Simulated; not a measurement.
# C3H9NSSi2 at 3 levels of theory: results, times and hardware

C3H9NSSi2 (SMILES C[SiH2]S[SiH](C)C#N) has 16 atoms, and is taken here as neutral and with spin multiplicity 1. A run at the CCSD(T)/def2-SVP level (155 basis functions) needed 28 s, on 4 threads of an Arm Neoverse V2.

Neighbour distances include: Si–S 2.15 to 2.19 Å, Si–C 1.87 to 1.88 Å, C–N 1.16 Å, Si–H 1.49 Å. Single points, run with an electronic-structure code. Each run used 4 threads of an Arm Neoverse V2.
- MP2 (def2-TZVPP, 376 functions; 19 frozen orbitals): 11 s; energy −1149.99129 hartree, correlation energy −1.11058 hartree
- CCSD(T) (def2-SVP, 155 functions; 19 frozen orbitals): 28 s; energy −1149.33711 hartree, correlation energy −0.99982 hartree

No ratio is drawn from the two times, since the runs differ in settings.

Another geometry was used too. Neighbour distances include: Si–S 2.15 to 2.17 Å, Si–C 1.87 to 1.89 Å, C–N 1.15 Å, Si–H 1.46 Å. Single point, computed with an electronic-structure code. Settings: def2-SVP (155 functions); no search from other starts. r²SCAN-D4 took 2.0 s on 4 threads of an Arm Neoverse V2. Result: energy −1151.11385 hartree.

The CCSD(T)/def2-SVP run was launched with `dft run input.yaml --threads 4 --pin off --max-ram 7830MiB --events-out events.jsonl --progress --plain --runs-dir runs`.

Each time is the wall time of a single run on a shared host, where other jobs can slow it. The times of the program are those of a development build of December 2026. Unless noted, its times include a search for a lower state from other starts. Results belong to these settings; their convergence is not shown here.
